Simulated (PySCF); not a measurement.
# SeClF5: results and run times by method

SeClF5 (SMILES F[Se](F)(F)(F)(F)Cl) has 7 atoms, and is taken here as neutral and with spin multiplicity 1. An NMR calculation at the PBE0/pcSseg-1 level (150 basis functions) needed 18 s in PySCF, on 1 thread of an Arm Neoverse V2.

Neighbour distances: Se–Cl 2.15 Å, Se–F 1.70 to 1.71 Å. NMR calculations, computed with PySCF 2.14.0 (with in-house routines). Settings: pcSseg-1 (150 functions); density fitting. Each run used 1 thread of an Arm Neoverse V2.

| Method | HOMO–LUMO gap (eV) | Wall time | Notes |
| --- | --- | --- | --- |
| PBE0 | 6.12 | 18 s | also field gradients and fields on a grid |
| ωB97X-D | 9.82 | 18 s |  |

No cost ratio is given, since the runs differ in settings.

Each time is the wall time of a single run on a host shared with other jobs, which makes it rough. Results belong to these settings; their convergence is not shown here.
